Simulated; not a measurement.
The cost of calculations on Hg3H12Te3

Hg3H12Te3 has 18 atoms, and is taken here with a charge of +1 and with spin multiplicity 2. A run at the PBE0-D4/def2-SVP level (234 basis functions) needed 23 s, on 4 threads of an Arm Neoverse V2. Every run below took under a minute.

Neighbour distances: Hg–H 1.66 Å, Te–H 1.66 Å. No bond of normal length joins its 6 pieces, which come within 3.66 Å. Single points, run with an electronic-structure code. Settings: def2-SVP (234 functions); unrestricted; no search from other starts; core potential. Each one ran with 4 threads of an Arm Neoverse V2.

Method   Energy (hartree)  Wall time  Notes
PBE-D4   −1271.33730       35 s       started from an earlier run
HF       −1265.01485       14 s       started from an earlier run
PBE0-D4  −1271.26732       23 s

No ratio to PBE-D4 is drawn for PBE0-D4, since the runs differ in settings.

The PBE0-D4 run was launched with:
    dft run in.yaml --threads 4 --pin off --events-out ev --progress --plain --max-ram 4787MiB

Times are wall-clock times, each measured once on a shared host, where other jobs can slow it. The times of the program are those of a development build of December 2026. Results belong to these settings; their convergence is not shown here.
